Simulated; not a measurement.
# The cost of calculations on CuHF

CuHF (SMILES F.[Cu+]) has 3 atoms, and is taken here with a charge of +1 and with spin multiplicity 1. A run at the CCSD(T)/def2-TZVPPD level (124 basis functions) finished in 2.6 s, on 2 threads of an AMD EPYC 9R45 (Zen 5). Every run below took under ten seconds.

Neighbour distances: F–H 0.93 Å. No bond of normal length joins Cu and HF, which come within 4.08 Å. Single points, computed with an electronic-structure code. Settings: def2-TZVPPD (124 functions). Hardware for each run: 2 threads of an AMD EPYC 9R45 (Zen 5).

| Method | Energy (hartree) | Correlation energy (hartree) | HOMO–LUMO gap (eV) | Wall time | Notes |
| --- | --- | --- | --- | --- | --- |
| PBE-D4 | −1740.35087 | – | – | 0.45 s |  |
| r²SCAN-D4 | −1740.63055 | – | – | 0.75 s |  |
| B3LYP-D4 | −1740.75132 | – | – | 0.60 s |  |
| PBE0-D4 | −1740.36412 | – | 5.33 | 0.55 s |  |
| ωB97M-V | −1740.59176 | – | – | 1.6 s |  |
| CCSD(T) | −1739.44845 | −0.68731 | – | 2.6 s | 10 frozen orbitals |

With matching settings and hardware, CCSD(T) took about 1.7 times as long as ωB97M-V.

The CCSD(T) run was launched with `dft run in.yaml --threads 2 --pin off --events-out ev --progress --plain --max-ram 5222MiB`.

Times are wall-clock times, each measured once on a shared host, where other jobs can slow it. The times of the program are those of a development build of December 2026. Unless noted, its times include a search for a lower state from other starts. Results belong to these settings; their convergence is not shown here.
